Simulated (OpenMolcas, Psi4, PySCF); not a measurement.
# SiNH4O at 11 levels of theory: results, times and hardware

SiNH4O (SMILES N[SiH]O) has 7 atoms, and is taken here as neutral and with spin multiplicity 4, which need not be its ground state.

Neighbour distances include: Si–O 1.65 Å, Si–N 1.72 Å, Si–H 1.50 Å, O–H 0.96 Å. Single points, computed with Psi4 1.11. Settings: 6-311+G** (98 functions); unrestricted. Hardware for each run: 1 thread of an Intel Xeon 6975P-C (Granite Rapids).

| Method | Energy (hartree) | Correlation energy (hartree) | Dipole (D) | Wall time | Notes |
| --- | --- | --- | --- | --- | --- |
| PBE | −421.41551 | – | 0.82 | 27 s |  |
| r²SCAN | −421.61669 | – | 1.01 | 60 s |  |
| HF | −420.37513 | – | 4.49 | 6.3 s | also forces |
| B3LYP | −421.73158 | – | 0.79 | 28 s |  |
| PBE0 | −421.43887 | – | 0.95 | 41 s |  |
| ωB97M-V | −421.62400 | – | 1.38 | 16 min |  |
| DSD-PBEP86 | −421.13835 | – | – | 30 s | 7 frozen orbitals; density fitting for correlation |
| MP2 | −420.84228 | −0.46715 | – | 7.2 s | 7 frozen orbitals |
| MP3 | −420.86116 | −0.48603 | – | 17 s | 7 frozen orbitals |

At the same numerical settings on the same kind of machine, PBE0 took about 0.69 times as long as r²SCAN. A ratio under one can come from fewer iterations or a quieter host. No ratio to r²SCAN is drawn for some of the others, since the runs differ in settings.

The geometry is the same as above. Single points, run with PySCF 2.14.0. Settings: 6-311+G** (98 functions); unrestricted. Each run used 1 thread of an Arm Neoverse V1.

| Method | Energy (hartree) | Correlation energy (hartree) | Dipole (D) | Notes |
| --- | --- | --- | --- | --- |
| SVWN5 | −419.55259 | – | 0.99 |  |
| CCSD(T) | −420.92625 | −0.48104 | – | 7 frozen orbitals |

The geometry is the same as above. Single points, run with OpenMolcas 26.06. Settings: 6-311+G** (98 functions); unrestricted. Hardware for each run: 1 thread of an AMD EPYC 9R45 (Zen 5).

| Method | Energy (hartree) | Dipole (D) |
| --- | --- | --- |
| PBE | −421.41551 | 0.82 |
| r²SCAN | −421.61671 | 1.01 |
| HF | −420.44520 | 1.58 |
| PBE0 | −421.43887 | 0.95 |

The CCSD(T) run was launched with `OMP_NUM_THREADS=1 python input.py`.

Each time is the wall time of a single run on a host shared with other jobs, which makes it rough. The results hold for the settings shown, and need not be converged.
